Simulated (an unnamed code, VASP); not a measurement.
# Be2Ta: results and run times by method

The system is a crystal of composition Be2Ta. A run at the r²SCAN level (3 atoms, 11×11×11 k mesh) needed 70 s in VASP, with 1 MPI rank on an Intel Xeon Platinum 8375C (Ice Lake).

Starting cell: 3 atoms, space group Fm-3m, edges of 3.295 Å, angles of 60°, 8.43 Å³ per atom. Relaxation of cell and atoms, computed with the unnamed code. Settings: plane waves to 420 eV with PAW; a 6×6×6 k mesh; no spin polarisation; PBE. Result: relaxed volume 14.43 Å³/atom, no gap.

Another cell: 3 atoms, space group Fm-3m, edges of 3.744 Å, angles of 60°, 12.37 Å³ per atom. Single point, computed with VASP 6.6.1. Settings: plane waves to 660 eV with PAW (Be, Ta_pv); an 11×11×11 k mesh; no spin polarisation. r²SCAN took 70 s with 1 MPI rank on an Intel Xeon Platinum 8375C (Ice Lake). Result: no gap, pressure 20.8 GPa.

The time of r²SCAN includes a first step with PBE, which took 18 s.

Each step of the r²SCAN run was launched with `mpirun -np 1 vasp_std > vasp.out`.

Each time is the wall time of a single run on a host shared with other jobs, which makes it rough. Results belong to these settings; their convergence is not shown here.
